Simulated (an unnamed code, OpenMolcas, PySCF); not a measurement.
Timings for CH5Ga: PBE, CCSD(T) and more

CH5Ga has 7 atoms, and is taken here as neutral and with spin multiplicity 1. A run at the CCSD(T)/def2-TZVPP level (149 basis functions) finished in 5.5 s in the unnamed code, on 8 threads of an Arm Neoverse V1.

Neighbour distances: Ga–C 1.97 Å, Ga–H 1.57 Å, C–H 1.09 to 1.10 Å. Single points, run with the unnamed code. Each one ran with 8 threads of an Arm Neoverse V1.

Method     Basis                       Energy (hartree)  Correlation energy (hartree)  HOMO–LUMO gap (eV)  Wall time  Notes
BLYP-D4    def2-TZVPP (149 functions)  −1966.00705       –                             –                   0.75 s
PBE-D4     def2-TZVPP (149 functions)  −1965.60494       –                             –                   0.61 s
B97M-V     def2-TZVPP (149 functions)  −1965.59670       –                             –                   2.2 s
r²SCAN-D4  def2-TZVPP (149 functions)  −1965.92259       –                             –                   1.6 s
B3LYP-D4   def2-TZVPP (149 functions)  −1966.02673       –                             –                   0.70 s
PBE0-D4    def2-TZVPP (149 functions)  −1965.65606       –                             6.65                0.95 s
ωB97M-V    def2-TZVPP (149 functions)  −1965.81937       –                             –                   2.1 s
B2PLYP     def2-TZVPP (149 functions)  −1965.55235       –                             –                   0.95 s     10 frozen orbitals
MP2        def2-QZVPP (296 functions)  −1964.74580       −0.68008                      –                   2.8 s      10 frozen orbitals
RPA@PBE    def2-TZVPP (149 functions)  −1964.69389       −0.70949                      –                   0.95 s     10 frozen orbitals
CCSD(T)    def2-TZVPP (149 functions)  −1964.48152       −0.45860                      –                   5.5 s      10 frozen orbitals

At the same numerical settings on the same kind of machine, ωB97M-V/def2-TZVPP took about as long as B97M-V/def2-TZVPP, and CCSD(T)/def2-TZVPP about 2.5 times as long. No ratio to B97M-V/def2-TZVPP is drawn for the other higher levels, because of different settings or a very short run.

Neighbour distances: Ga–C 1.97 Å, Ga–H 1.57 Å, C–H 1.09 to 1.10 Å. Single points, computed with PySCF 2.14.0. Each run used 1 thread of an Arm Neoverse V1.

Method   Basis                             Energy (hartree)  Correlation energy (hartree)  HOMO–LUMO gap (eV)  Dipole (D)  Notes
PBE      def2-SVPD (98 functions)          −1965.30898       –                             4.62                0.74
r²SCAN   def2-SVPD (98 functions)          −1965.63278       –                             5.22                0.73
PBE0     def2-SVPD (98 functions)          −1965.36306       –                             6.67                0.69
B2PLYP   def2-SVPD (98 functions)          −1965.24743       –                             –                   –           10 frozen orbitals
MP2      ccECP-aug-cc-pVDZ (89 functions)  −10.63759         −0.22786                      –                   –           core potential
CCSD(T)  def2-SVPD (98 functions)          −1964.14716       −0.41544                      –                   –           10 frozen orbitals

Another geometry was used too. Neighbour distances: Ga–C 2.02 Å, Ga–H 1.58 Å, C–H 1.09 Å. Single points, computed with OpenMolcas 26.06. Hardware for each run: 1 thread of an Arm Neoverse V2.

Method  Basis                    Energy (hartree)  Correlation energy (hartree)  HOMO–LUMO gap (eV)  Dipole (D)  Notes
Slater  cc-pVDZ (66 functions)   −1959.05808       –                             4.11                1.02        also forces
HF      def2-SVP (71 functions)  −1963.72856       –                             12.40               0.84        also forces
PBE0    def2-SVP (71 functions)  −1965.35819       –                             6.64                0.90        also forces
MP2     pcseg-1 (66 functions)   −1963.96724       −0.23169                      –                   –           10 frozen orbitals

The CCSD(T)/def2-TZVPP run was launched with:
    dft run in.yaml --threads 8 --pin off --events-out ev --progress --plain --max-ram 19148MiB

Times are wall-clock times, each measured once on a shared host, where other jobs can slow it. The times of the unnamed code are those of a development build of December 2026. Unless noted, its times include a search for a lower state from other starts. The results hold for the settings shown, and need not be converged.
